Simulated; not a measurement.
# What PBE and HSE06 cost for Zr31O63

The system is a supercell of composition Zr31O63 with a charge of −2 per cell. A run at the HSE06 level (94 atoms, 1×1×1 k mesh) took 4.4 min, on 8 threads of an Intel Xeon at 2.5 GHz (Skylake/Cascade Lake), building on an earlier run. Every run below took under five minutes.

Cell: 94 atoms, edges of 10.241, 10.241 and 10.568 Å, angles of 90°, 11.79 Å³ per atom. Single points with forces, run with an electronic-structure code. Settings: a 1×1×1 k mesh; no spin polarisation. Each one ran with 8 threads of an Intel Xeon at 2.5 GHz (Skylake/Cascade Lake).

| Method | Basis | Gap (eV) | Largest force (eV/Å) | Wall time | Notes |
| --- | --- | --- | --- | --- | --- |
| PBE | PAW (an earlier set), 420 eV | 3.79 | 0.017 | 15 s | started from an earlier run |
| r²SCAN | PAW (an earlier set), 500 eV | 4.25 | 0.148 | 34 s |  |
| HSE06 | PAW (an earlier set), 420 eV | 5.37 | 0.375 | 4.4 min | started from an earlier run; also populations and analysis of states |

No ratio to PBE is drawn for r²SCAN or HSE06, since the runs differ in settings. The gap is 1.58 eV wider with HSE06 than with PBE.

The HSE06 run was launched with `dft run input.yaml --threads 8 --pin off --max-ram 19783MiB --backend cpu --events-out ev --progress --plain --runs-dir out`.

Each time is the wall time of a single run on a shared host, where other jobs can slow it. The times of the program are those of a development build of December 2026. Gaps lie between the cell's highest filled and lowest empty level on the k mesh. Results belong to these settings; their convergence is not shown here.
